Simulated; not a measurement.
# How long does CCSD(T) take for C3H6ClNSi?

C3H6ClNSi (SMILES C=NC([SiH3])=CCl) has 12 atoms, and is taken here as neutral and with spin multiplicity 1. A run at the CCSD(T)/def2-TZVPP level (292 basis functions) took 3.6 min, on 4 threads of an Intel Xeon Platinum 8259CL (Cascade Lake). Every run below took under five minutes.

Neighbour distances include: C–Cl 1.72 Å, Si–C 1.88 Å, C–N 1.26 to 1.39 Å, C–C 1.34 Å. Single points, computed with an electronic-structure code. Each one ran with 4 threads of an Intel Xeon Platinum 8259CL (Cascade Lake).

| Method | Basis | Energy (hartree) | Correlation energy (hartree) | HOMO–LUMO gap (eV) | Dipole (D) | Wall time | Notes |
| --- | --- | --- | --- | --- | --- | --- | --- |
| PBE-D4 | def2-TZVPP (292 functions) | −921.85894 | – | 3.54 | 1.44 | 3.5 s | also forces |
| r²SCAN-D4 | def2-TZVPP (292 functions) | −922.24930 | – | 3.96 | 1.54 | 6.0 s | also forces |
| B3LYP-D4 | def2-TZVPP (292 functions) | −922.46643 | – | 5.33 | 1.55 | 7.5 s | also forces |
| PBE0-D4 | def2-TZVPP (292 functions) | −921.93268 | – | 5.79 | – | 4.6 s |  |
| ωB97X-V | def2-TZVPP (292 functions) | −922.23878 | – | 10.32 | – | 11 s |  |
| B2PLYP | def2-TZVPP (292 functions) | −922.00620 | – | – | – | 8.5 s | 14 frozen orbitals |
| MP2 | def2-QZVPP (548 functions) | −921.10426 | −1.06443 | – | – | 44 s | 14 frozen orbitals |
| CCSD(T) | def2-TZVPP (292 functions) | −921.10522 | −1.09471 | – | – | 3.6 min | 14 frozen orbitals |

On like hardware and at like settings, r²SCAN-D4/def2-TZVPP took about 1.7 times as long as PBE-D4/def2-TZVPP, and B3LYP-D4/def2-TZVPP about 2.2 times. No ratio to PBE-D4/def2-TZVPP is drawn for the other higher levels, since the runs differ in settings.

The CCSD(T)/def2-TZVPP run was launched with `dft run in.yaml --threads 4 --pin off --events-out ev --progress --plain --max-ram 10444MiB`.

Each time is the wall time of a single run on a host shared with other jobs, which makes it rough. The times of the program are those of a development build of December 2026. Unless noted, its times include a search for a lower state from other starts. The results hold for the settings shown, and need not be converged.
